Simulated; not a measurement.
# KErTe2 at 3 levels of theory: results, times and hardware

The system is a crystal of composition KErTe2. A run at the r²SCAN level (4 atoms, 7×7×7 k mesh) needed 2.3 min, on 4 threads of an AMD EPYC (Zen 3). Every run below took under ten minutes.

Cell: 4 atoms, space group R-3m, edges of 8.481 Å, angles of 30.1°, 34.06 Å³ per atom. Single points with forces, stress and bands on a path, computed with an electronic-structure code. Settings: all-electron LAPW; a 7×7×7 k mesh; spin-polarised. Hardware for each run: 4 threads of an AMD EPYC (Zen 3).

| Method | Gap (eV) | Pressure (GPa) | Net moment (μB) | Wall time |
| --- | --- | --- | --- | --- |
| LDA | none | −1.3 | 2.74 | 4.7 min |
| PBEsol | none | 0.2 | 2.76 | 6.7 min |
| r²SCAN | 0.38 | 1.2 | 2.99 | 2.3 min |

No ratio to LDA is drawn for r²SCAN, because of possibly different states.

The r²SCAN run was launched with `dft run input.yaml --threads 4 --pin off --max-ram 12288MiB --backend cpu --events-out ev --progress --plain --runs-dir out`.

Each time is the wall time of a single run on a host shared with other jobs, which makes it rough. The times of the program are those of a development build of December 2026. With spin, its times can include a search for a lower state. Gaps are read on the k mesh, which can miss the band edges. Some runs may not have reached the lowest state. Results belong to these settings; their convergence is not shown here.
